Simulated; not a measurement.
# C2H4Si: results and run times by method

C2H4Si (SMILES C1C[Si]1) has 7 atoms, and is taken here as neutral and with spin multiplicity 1. A run at the CCSD(T)/def2-TZVPP level (160 basis functions) needed 26 s, on 1 thread of an Arm Neoverse V1. Every run below took under a minute.

Neighbour distances: Si–C 1.92 Å, C–C 1.53 Å, C–H 1.08 Å. Single points, computed with an electronic-structure code. Each one ran with 1 thread of an Arm Neoverse V1.
- r²SCAN-D4 (def2-SVP, 66 functions; no search from other starts): 1.6 s; energy −367.79575 hartree
- HF (STO-3G, 23 functions): 0.10 s; energy −362.64843 hartree

No ratio is drawn from the two times, since the runs differ in settings.

Another geometry was used too. Neighbour distances: Si–C 1.94 Å, C–C 1.52 Å, C–H 1.11 Å. Single point, computed with an electronic-structure code. Settings: def2-TZVPP (160 functions). CCSD(T) (7 frozen orbitals) took 26 s on 1 thread of an Arm Neoverse V1. Result: energy −367.43952 hartree, correlation energy −0.49610 hartree.

The CCSD(T)/def2-TZVPP run was launched with `dft run input.yaml --threads 1 --pin off --max-ram 2610MiB --events-out events.jsonl --progress --plain --runs-dir runs`.

Times are wall-clock times, each measured once on a shared host, where other jobs can slow it. The times of the program are those of a development build of December 2026. Unless noted, its times include a search for a lower state from other starts. Results belong to these settings; their convergence is not shown here.
